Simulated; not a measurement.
# What HF and r²SCAN cost for C3H5GaMg

C3H5GaMg has 10 atoms, and is taken here as neutral and with spin multiplicity 1. A run at the r²SCAN-D4/def2-SVP level (117 basis functions) took 5.1 s, on 2 threads of an Intel Xeon at 2.5 GHz (Skylake/Cascade Lake). Every run below took under ten seconds.

Neighbour distances include: Ga–C 2.07 Å, Mg–C 2.11 to 2.49 Å, C–C 1.36 to 1.48 Å, Mg–H 1.61 Å. Single points, run with an electronic-structure code. Each one ran with 2 threads of an Intel Xeon at 2.5 GHz (Skylake/Cascade Lake).

| Method | Basis | Energy (hartree) | HOMO–LUMO gap (eV) | Wall time | Notes |
| --- | --- | --- | --- | --- | --- |
| r²SCAN-D4 | def2-SVP (117 functions) | −2241.66765 | 3.06 | 5.1 s | no search from other starts |
| HF | STO-3G (47 functions) | −2212.94958 | – | 3.9 s |  |

No ratio is drawn from the two times, since the runs differ in settings.

The r²SCAN-D4/def2-SVP run was launched with `dft run input.yaml --threads 2 --pin off --max-ram 4350MiB --events-out events.jsonl --progress --plain --runs-dir runs`.

Each time is the wall time of a single run on a host shared with other jobs, which makes it rough. The program was a development build of December 2026, and later builds may differ in speed. Unless noted, its times include a search for a lower state from other starts. The results hold for the settings shown, and need not be converged.
